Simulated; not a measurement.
# What PBE and CCSD(T) cost for NaAsH2

NaAsH2 has 4 atoms, and is taken here as neutral and with spin multiplicity 5, which need not be its ground state. A run at the CCSD(T)/def2-QZVPP level (207 basis functions) needed 19 min, on 1 thread of an AMD EPYC 7B13 (Zen 3).

Neighbour distances: As–H 1.52 to 1.53 Å. No bond of normal length joins AsH2 and Na, which come within 3.82 Å. Single points, run with an electronic-structure code.

| Method | Basis | Energy (hartree) | Correlation energy (hartree) | Wall time | Hardware | Notes |
| --- | --- | --- | --- | --- | --- | --- |
| BLYP | def2-QZVPP (207 functions) | −2399.19708 | – | 12 s | 1 thread, AMD EPYC 7B13 (Zen 3) | unrestricted |
| PBE | def2-QZVPP (207 functions) | −2398.69887 | – | 10 s | 1 thread, AMD EPYC 7B13 (Zen 3) | unrestricted |
| B97M-V | def2-QZVPP (207 functions) | −2398.69598 | – | 34 s | 1 thread, AMD EPYC 7B13 (Zen 3) | unrestricted |
| r²SCAN | def2-QZVPP (207 functions) | −2399.11248 | – | 21 s | 1 thread, AMD EPYC 7B13 (Zen 3) | unrestricted |
| HF | def2-TZVPP (108 functions) | −2396.99107 | – | 8.0 s | 1 thread, AMD EPYC 7R13 (Zen 3) | unrestricted |
| B3LYP | def2-QZVPP (207 functions) | −2399.20781 | – | 25 s | 1 thread, AMD EPYC 7B13 (Zen 3) | unrestricted |
| PBE0 | def2-QZVPP (207 functions) | −2398.77665 | – | 19 s | 1 thread, AMD EPYC 7B13 (Zen 3) | unrestricted |
| ωB97M-V | def2-QZVPP (207 functions) | −2398.98862 | – | 63 s | 1 thread, AMD EPYC 7B13 (Zen 3) | unrestricted |
| B2PLYP | def2-QZVPP (207 functions) | −2398.60945 | – | 28 s | 1 thread, AMD EPYC 7B13 (Zen 3) | 19 frozen orbitals; unrestricted |
| CCSD(T) | def2-TZVPP (108 functions) | −2397.12937 | −0.14401 | 3.9 s | 1 × NVIDIA H100 + 2 threads, AMD EPYC 7R13 (Zen 3) | 19 frozen orbitals; restricted open-shell |
| CCSD(T) | def2-QZVPP (207 functions) | −2397.19117 | −0.15181 | 19 min | 1 thread, AMD EPYC 7B13 (Zen 3) | 19 frozen orbitals; restricted open-shell |

No ratio to PBE/def2-QZVPP is drawn for the higher levels, because of different hardware or settings or searches for a lower state.

The CCSD(T)/def2-QZVPP run was launched with `dft run in.yaml --threads 1 --pin off --events-out ev --progress --plain --max-ram 2393MiB`.

Times are wall-clock times, each measured once on a shared host, where other jobs can slow it. Other jobs may have used the GPU too. The times of the program are those of a development build of December 2026. Unless noted, its times include a search for a lower state from other starts. The results hold for the settings shown, and need not be converged.
